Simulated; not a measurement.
# CH2FS at 2 levels of theory: results, times and hardware

CH2FS (SMILES F.[CH][S]) has 5 atoms, and is taken here as neutral and with spin multiplicity 2. A run at the r²SCAN-D4/def2-SVP level (56 basis functions) took 2.4 s, on 2 threads of an Intel Xeon at 2.5 GHz (Skylake/Cascade Lake). Every run below took under ten seconds.

Neighbour distances: C–S 1.56 Å, F–H 0.94 Å, C–H 1.07 Å. No bond of normal length joins CHS and HF, which come within 2.21 Å. Single points, run with an electronic-structure code. Settings: unrestricted. Hardware for each run: 2 threads of an Intel Xeon at 2.5 GHz (Skylake/Cascade Lake).
- r²SCAN-D4 (def2-SVP, 56 functions; no search from other starts): 2.4 s; energy −536.91521 hartree
- HF (STO-3G, 21 functions): 0.97 s; energy −529.63251 hartree

No cost ratio is given, since the runs differ in settings. ⟨S²⟩ of the unrestricted determinant reaches 1.26, against 0.75 for a pure spin state.

The r²SCAN-D4/def2-SVP run was launched with `dft run input.yaml --threads 2 --pin off --max-ram 4350MiB --events-out events.jsonl --progress --plain --runs-dir runs`.

Each time is the wall time of a single run on a host shared with other jobs, which makes it rough. The times of the program are those of a development build of December 2026. Unless noted, its times include a search for a lower state from other starts. The results hold for the settings shown, and need not be converged.
